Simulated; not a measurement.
# What HF and r²SCAN cost for C3H8B2FN

C3H8B2FN (SMILES BN(BF)C1CC1) has 15 atoms, and is taken here as neutral and with spin multiplicity 1. A run at the r²SCAN-D4/def2-SVP level (138 basis functions) finished in 1.7 s, on 4 threads of an Arm Neoverse V2.

Neighbour distances include: B–F 1.32 Å, C–N 1.45 Å, C–C 1.50 Å, B–N 1.42 Å. Single points, run with an electronic-structure code. Each run used 4 threads of an Arm Neoverse V2.

| Method | Basis | Energy (hartree) | Wall time | Notes |
| --- | --- | --- | --- | --- |
| r²SCAN-D4 | def2-SVP (138 functions) | −323.07738 | 1.7 s | no search from other starts |
| HF | STO-3G (43 functions) | −317.50357 | 0.14 s |  |

No cost ratio is given, since the runs differ in settings.

The r²SCAN-D4/def2-SVP run was launched with `dft run input.yaml --threads 4 --pin off --max-ram 7830MiB --events-out events.jsonl --progress --plain --runs-dir runs`.

Each time is the wall time of a single run on a shared host, where other jobs can slow it. The program was a development build of December 2026, and later builds may differ in speed. Unless noted, its times include a search for a lower state from other starts. Results belong to these settings; their convergence is not shown here.
